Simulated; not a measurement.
Timings for Ge13Si3: PBEsol and HSE06

The system is a periodic cell of composition Ge13Si3. A run at the HSE06+SOC level (64 atoms, 1×1×1 k mesh) needed 14 min, on one NVIDIA H100 GPU and 4 threads of an AMD EPYC 7R13 (Zen 3).

Cell: 64 atoms, space group P1, edges of 11.243 Å, angles of 90°, 22.21 Å³ per atom. Single point with forces, populations and analysis of states, run with an electronic-structure code. Settings: plane waves to 420 eV with fully relativistic PAW; a 1×1×1 k mesh; noncollinear spin. HSE06+SOC took 14 min on one NVIDIA H100 GPU and 4 threads of an AMD EPYC 7R13 (Zen 3). Result: gap 0.91 eV, largest force 0.114 eV/Å.

Starting cell: 64 atoms, space group P1, edges of 11.259 Å, angles of 90°, 22.30 Å³ per atom. Relaxation of the atoms and part of the cell, run with an electronic-structure code. Further output: populations. Settings: plane waves to 420 eV with PAW; a 1×1×1 shifted k mesh; no spin polarisation; symmetry off. PBEsol took 25 s on one NVIDIA H100 GPU and 4 threads of an AMD EPYC 7R13 (Zen 3). Result: relaxed volume 22.21 Å³/atom, gap 0.76 eV.

The HSE06+SOC run was launched with:
    dft run in.yaml --threads 4 --pin off --max-ram 42750MiB --runs-dir r --events-out ev --progress --plain --backend cuda --devices 0, --max-vram 37GiB

Times are wall-clock times, each measured once on a host shared with other jobs, which makes it rough. Other jobs may have used the GPU too. The times of the program are those of a development build of December 2026. With spin, its times can include a search for a lower state. Gaps are read on the k mesh, which can miss the band edges. The results hold for the settings shown, and need not be converged.
